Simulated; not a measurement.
How long does r²SCAN take for InH5SeO3?

InH5SeO3 has 10 atoms, and is taken here as neutral and with spin multiplicity 1. A run at the r²SCAN-D4/def2-SVP level (125 basis functions) took 2.8 s, on 2 threads of an Arm Neoverse V2.

Neighbour distances include: In–Se 3.13 Å, In–O 2.08 to 2.24 Å, Se–O 1.63 to 2.31 Å, In–H 1.67 to 1.68 Å. Single points, computed with an electronic-structure code. Each run used 2 threads of an Arm Neoverse V2.

Method     Basis                     Energy (hartree)  HOMO–LUMO gap (eV)  Wall time  Notes
r²SCAN-D4  def2-SVP (125 functions)  −2819.78751       5.02                2.8 s      no search from other starts; core potential
HF         STO-3G (65 functions)     −8280.69851       –                   0.77 s

No cost ratio is given, since the runs differ in settings.

The r²SCAN-D4/def2-SVP run was launched with:
    dft run input.yaml --threads 2 --pin off --max-ram 5220MiB --events-out events.jsonl --progress --plain --runs-dir runs

Each time is the wall time of a single run on a shared host, where other jobs can slow it. The program was a development build of December 2026, and later builds may differ in speed. Unless noted, its times include a search for a lower state from other starts. The results hold for the settings shown, and need not be converged.
